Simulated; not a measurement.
Timings for K2CO3: PBEsol and r²SCAN

The system is a crystal of composition K2CO3. A relaxation of cell and atoms at the r²SCAN+rVV10 level (6 atoms, 8×8×8 k mesh) needed 2.5 min, on 2 threads of an Arm Neoverse V1.

Starting cell: 6 atoms, space group Imm2, edges of 6.125 Å, angles of 152.5°, 61.7° and 126°, 14.21 Å³ per atom. Relaxation of cell and atoms, run with an electronic-structure code. Settings: plane waves to 500 eV with PAW; an 8×8×8 k mesh; no spin polarisation. r²SCAN+rVV10 took 2.5 min on 2 threads of an Arm Neoverse V1. Result: relaxed volume 14.13 Å³/atom, gap 3.20 eV.

Starting cell: 6 atoms, space group P1, edges of 6.179, 6.162 and 6.164 Å, angles of 152.5°, 60.9° and 126.5°, 14.41 Å³ per atom. Relaxation of cell and atoms, computed with an electronic-structure code. Settings: plane waves to 420 eV with PAW; a 6×6×6 k mesh; no spin polarisation. PBEsol took 6.0 min on 2 threads of an Arm Neoverse V1. Result: relaxed volume 16.37 Å³/atom, gap 3.62 eV.

The r²SCAN+rVV10 run was launched with:
    dft run input.yaml --threads 2 --pin off --max-ram 2211MiB --backend cpu --events-out ev --progress --plain --runs-dir out

Each time is the wall time of a single run on a shared host, where other jobs can slow it. The times of the program are those of a development build of December 2026. Gaps are read on the k mesh, which can miss the band edges. The results hold for the settings shown, and need not be converged.
